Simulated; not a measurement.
# C3H5F3O at 2 levels of theory: results, times and hardware

C3H5F3O has 12 atoms, and is taken here with a charge of +1 and with spin multiplicity 2. A run at the r²SCAN-D3(BJ)/def2-TZVPD level (316 basis functions) finished in 19 s, on 8 threads of an Intel Xeon Platinum 8581C (Emerald Rapids). Every run below took under a minute.

Neighbour distances include: C–F 1.35 to 1.39 Å, C–O 1.40 Å, C–C 1.51 to 1.52 Å, O–H 0.96 Å. Single points, run with an electronic-structure code. Hardware for each run: 8 threads of an Intel Xeon Platinum 8581C (Emerald Rapids).

| Method | Basis | Energy (hartree) | Wall time | Notes |
| --- | --- | --- | --- | --- |
| PBEsol-D4 | cc-pVTZ (280 functions) | −489.74777 | 1.6 s | unrestricted; no search from other starts |
| r²SCAN-D3(BJ) | def2-TZVPD (316 functions) | −491.66197 | 19 s | restricted open-shell; density fitting |

No ratio is drawn from the two times, since the runs differ in settings.

The r²SCAN-D3(BJ)/def2-TZVPD run was launched with `dft run in.yaml --threads 8 --pin off --events-out ev --progress --plain --max-ram 18278MiB`.

Each time is the wall time of a single run on a shared host, where other jobs can slow it. The times of the program are those of a development build of December 2026. Unless noted, its times include a search for a lower state from other starts. The results hold for the settings shown, and need not be converged.
